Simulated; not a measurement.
# How long does HSE06 take for Ga31P32?

The system is a supercell of composition Ga31P32 with a charge of −1 per cell. A run at the HSE06 level (63 atoms, 1×1×1 shifted k mesh) took 76 s, on one NVIDIA H100 GPU and 4 threads of an AMD EPYC 7R13 (Zen 3). Every run below took under five minutes.

Cell: 63 atoms, edges of 10.877 Å, angles of 90°, 20.43 Å³ per atom. Single points with forces, populations and analysis of states, run with an electronic-structure code. Settings: a 1×1×1 shifted k mesh; no spin polarisation; symmetry off. Each one ran with one NVIDIA H100 GPU and 4 threads of an AMD EPYC 7R13 (Zen 3).

| Method | Basis | Gap (eV) | Largest force (eV/Å) | Wall time | Notes |
| --- | --- | --- | --- | --- | --- |
| r²SCAN | PAW, 500 eV | none | 0.343 | 14 s | also fields on a grid |
| HSE06 | PAW, 420 eV | – | 0.274 | 76 s |  |

No cost ratio is given, since the runs differ in settings. At one k point in this cell, the results of HSE06 may be off.

The HSE06 run was launched with `dft run in.yaml --threads 4 --pin off --max-ram 61750MiB --runs-dir r --events-out ev --progress --plain --backend cuda --devices 0, --max-vram 37GiB`.

Times are wall-clock times, each measured once on a host shared with other jobs, which makes it rough. Other jobs may have used the GPU too. The program was a development build of December 2026, and later builds may differ in speed. The 1×1×1 mesh is coarse, and a denser one would cost more. The results hold for the settings shown, and need not be converged.
